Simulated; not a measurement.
# BSi2H6OCl at 8 levels of theory: results, times and hardware

BSi2H6OCl (SMILES BO[SiH]([SiH3])Cl) has 11 atoms, and is taken here as neutral and with spin multiplicity 1. A run at the CCSD(T)/def2-TZVPP level (272 basis functions) finished in 3.3 min, on 4 threads of an Arm Neoverse V1. Every run below took under five minutes.

Neighbour distances include: Si–Cl 2.05 Å, Si–Si 2.34 Å, Si–O 1.65 Å, B–O 1.35 Å. Single points, computed with an electronic-structure code. Each run used 4 threads of an Arm Neoverse V1.

| Method | Basis | Energy (hartree) | Correlation energy (hartree) | HOMO–LUMO gap (eV) | Dipole (D) | Wall time | Notes |
| --- | --- | --- | --- | --- | --- | --- | --- |
| PBE-D4 | def2-TZVPP (272 functions) | −1142.44330 | – | 5.17 | 1.27 | 3.1 s | also forces |
| r²SCAN-D4 | def2-TZVPP (272 functions) | −1142.92216 | – | 5.85 | 1.29 | 6.5 s | also forces |
| B3LYP-D4 | def2-TZVPP (272 functions) | −1143.14459 | – | 6.97 | 1.32 | 7.0 s | also forces |
| PBE0-D4 | def2-TZVPP (272 functions) | −1142.55003 | – | 7.41 | – | 4.2 s |  |
| ωB97X-V | def2-TZVPP (272 functions) | −1142.87195 | – | 11.88 | – | 10 s |  |
| B2PLYP | def2-TZVPP (272 functions) | −1142.61243 | – | – | – | 7.0 s | 17 frozen orbitals |
| MP2 | def2-QZVPP (504 functions) | −1141.48395 | −0.83028 | – | – | 28 s | 17 frozen orbitals |
| CCSD(T) | def2-TZVPP (272 functions) | −1141.47873 | −0.86124 | – | – | 3.3 min | 17 frozen orbitals |

On like hardware and at like settings, r²SCAN-D4/def2-TZVPP took about 2.1 times as long as PBE-D4/def2-TZVPP, and B3LYP-D4/def2-TZVPP about 2.3 times. No ratio to PBE-D4/def2-TZVPP is drawn for the other higher levels, since the runs differ in settings.

The CCSD(T)/def2-TZVPP run was launched with `dft run in.yaml --threads 4 --pin off --events-out ev --progress --plain --max-ram 10444MiB`.

Times are wall-clock times, each measured once on a host shared with other jobs, which makes it rough. The program was a development build of December 2026, and later builds may differ in speed. Unless noted, its times include a search for a lower state from other starts. Results belong to these settings; their convergence is not shown here.
